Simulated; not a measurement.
# What HF and r²SCAN cost for C3H2F

C3H2F (SMILES FC1[C-]=C1) has 6 atoms, and is taken here with a charge of −1 and with spin multiplicity 1. A run at the r²SCAN-D4/def2-SVPD level (99 basis functions) finished in 3.6 s, on 1 thread of an Intel Xeon at 2.5 GHz (Skylake/Cascade Lake). Every run below took under ten seconds.

Neighbour distances: C–F 1.50 Å, C–C 1.35 to 1.53 Å, C–H 1.08 to 1.10 Å. Single points, run with an electronic-structure code. Each one ran with 1 thread of an Intel Xeon at 2.5 GHz (Skylake/Cascade Lake).
- r²SCAN-D4 (def2-SVPD, 99 functions; no search from other starts): 3.6 s; energy −214.98981 hartree
- HF (STO-3G, 22 functions): 0.27 s; energy −211.08456 hartree

No ratio is drawn from the two times, since the runs differ in settings.

The r²SCAN-D4/def2-SVPD run was launched with `dft run input.yaml --threads 1 --pin off --max-ram 2610MiB --events-out events.jsonl --progress --plain --runs-dir runs`.

Each time is the wall time of a single run on a shared host, where other jobs can slow it. The program was a development build of December 2026, and later builds may differ in speed. Unless noted, its times include a search for a lower state from other starts. Results belong to these settings; their convergence is not shown here.
